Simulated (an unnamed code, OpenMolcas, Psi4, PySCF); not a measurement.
How long does CCSD(T) take for AlSiH4O?

AlSiH4O (SMILES [AlH][O][SiH3]) has 7 atoms, and is taken here as neutral and with spin multiplicity 2. A run at the CCSD(T)/def2-QZVPP level (317 basis functions) needed 10 s in the unnamed code, on one NVIDIA H100 GPU and 2 threads of an AMD EPYC 7R13 (Zen 3).

Neighbour distances: Si–O 1.63 Å, Al–O 1.69 Å, Si–H 1.49 Å, Al–H 1.61 Å. Single points, computed with the unnamed code. Settings: unrestricted.

Method        Basis                       Energy (hartree)  Correlation energy (hartree)  Dipole (D)  Wall time  Hardware                                            Notes
LDA           def2-TZVPP (171 functions)  −606.85141        –                             –           2.1 s      2 threads, AMD EPYC 7R13 (Zen 3)
revPBE-D4     def2-TZVPP (171 functions)  −609.51176        –                             –           3.3 s      2 threads, AMD EPYC 7R13 (Zen 3)
B97M-V        def2-TZVPP (171 functions)  −609.48720        –                             –           10 s       2 threads, AMD EPYC 7R13 (Zen 3)
r²SCAN-D4     def2-TZVPP (171 functions)  −609.55274        –                             0.67        6.5 s      2 threads, AMD EPYC 7R13 (Zen 3)                    also forces
CAM-B3LYP-D4  def2-TZVPP (171 functions)  −609.63732        –                             –           4.6 s      2 threads, AMD EPYC 7R13 (Zen 3)
HSE06-D4      def2-TZVPP (171 functions)  −609.30601        –                             –           4.8 s      2 threads, AMD EPYC 7R13 (Zen 3)
PBE0-D4       def2-TZVPP (171 functions)  −609.32279        –                             –           4.9 s      2 threads, AMD EPYC 7R13 (Zen 3)
PBE-QIDH      def2-TZVPP (171 functions)  −609.13779        –                             –           6.0 s      2 threads, AMD EPYC 7R13 (Zen 3)                    11 frozen orbitals
RPA@PBE       def2-TZVPP (171 functions)  −608.86625        −0.74915                      –           6.0 s      2 threads, AMD EPYC 7R13 (Zen 3)                    11 frozen orbitals
CCSD(T)       def2-TZVPP (171 functions)  −608.62844        −0.46502                      –           4.2 s      1 × NVIDIA H100 + 2 threads, AMD EPYC 7R13 (Zen 3)  11 frozen orbitals
CCSD(T)       def2-QZVPP (317 functions)  −608.67978        −0.49545                      –           10 s       1 × NVIDIA H100 + 2 threads, AMD EPYC 7R13 (Zen 3)  11 frozen orbitals

No ratio to LDA/def2-TZVPP is drawn for the higher levels, because of different hardware or settings or searches for a lower state. A busy host probably lengthened the run of LDA/def2-TZVPP.

Neighbour distances: Si–O 1.63 Å, Al–O 1.69 Å, Si–H 1.49 Å, Al–H 1.61 Å. Single points, run with Psi4 1.11. Settings: aug-cc-pVDZ (113 functions); unrestricted.

Method  Energy (hartree)  Correlation energy (hartree)  Dipole (D)  Hardware                                             Notes
r²SCAN  −609.48774        –                             0.65        1 thread, Intel Xeon Platinum 8259CL (Cascade Lake)
HF      −608.10199        –                             0.78        1 thread, Intel Xeon Platinum 8259CL (Cascade Lake)  also forces
BHLYP   −609.55018        –                             0.77        1 thread, Intel Xeon Platinum 8259CL (Cascade Lake)
B2PLYP  −609.27489        –                             –           1 thread, Intel Xeon 6975P-C (Granite Rapids)        11 frozen orbitals; density fitting for correlation
MP2     −608.45657        −0.35459                      –           1 thread, Intel Xeon Platinum 8259CL (Cascade Lake)  11 frozen orbitals

No ratio to r²SCAN is drawn for BHLYP, B2PLYP or MP2, since the runs differ in hardware or settings.

The geometry is the same as just above. Single points, run with OpenMolcas 26.06. Settings: aug-cc-pVDZ (113 functions); unrestricted. Hardware for each run: 1 thread of an AMD EPYC 9R45 (Zen 5).

Method  Energy (hartree)  Dipole (D)  Notes
PBE     −609.19857        0.60        also forces
r²SCAN  −609.48782        0.65
HF      −608.10199        0.78        also forces
B3LYP   −609.62641        0.71        also forces

The geometry is the same as just above. Single points with forces, computed with PySCF 2.14.0. Settings: unrestricted. Each run used 1 thread of an Arm Neoverse V1.

Method  Basis                    Energy (hartree)  Dipole (D)  Notes
BP86    pcseg-2 (154 functions)  −609.70217        0.78
r²SCAN  pcseg-2 (154 functions)  −609.55878        0.82
B3LYP   6-31G* (61 functions)    −609.59128        0.62        Cartesian functions

The CCSD(T)/def2-QZVPP run was launched with:
    dft run in.yaml --threads 2 --pin off --events-out ev --progress --plain --max-ram 22528MiB --backend cuda --devices 0, --max-vram 18GiB

Times are wall-clock times, each measured once on a shared host, where other jobs can slow it. Other jobs may have used the GPU too. The times of the unnamed code are those of a development build of December 2026. Unless noted, its times include a search for a lower state from other starts. The results hold for the settings shown, and need not be converged.
